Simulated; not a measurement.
# What PBE and r²SCAN cost for IrAs2

The system is a crystal of composition IrAs2. A relaxation of cell and atoms at the r²SCAN level (12 atoms, 6×6×6 k mesh) took 4.8 min, on 2 threads of an Arm Neoverse V1, building on an earlier run.

Starting cell: 12 atoms, space group Pa-3, edges of 6.022 Å, angles of 90°, 18.20 Å³ per atom. Relaxation of cell and atoms, computed with an electronic-structure code. Further output: DOS, Bader charges, populations and fields on a grid. Settings: plane waves to 500 eV with PAW; a 6×6×6 k mesh; no spin polarisation; started from an earlier run. r²SCAN took 4.8 min on 2 threads of an Arm Neoverse V1. Result: relaxed volume 17.71 Å³/atom, no gap.

Starting cell: 12 atoms, space group Pa-3, edges of 6.243 Å, angles of 90°, 20.28 Å³ per atom. Relaxation of cell and atoms, run with an electronic-structure code. Settings: plane waves to 420 eV with PAW; a 3×3×3 k mesh; no spin polarisation. PBE took 60 s on 1 thread of an Intel Xeon at 2.7 GHz. Result: relaxed volume 18.08 Å³/atom, no gap.

The r²SCAN run was launched with `dft run input.yaml --threads 2 --pin off --max-ram 3584MiB --backend cpu --events-out ev --progress --plain --runs-dir out`.

Times are wall-clock times, each measured once on a shared host, where other jobs can slow it. The program was a development build of December 2026, and later builds may differ in speed. The results hold for the settings shown, and need not be converged.
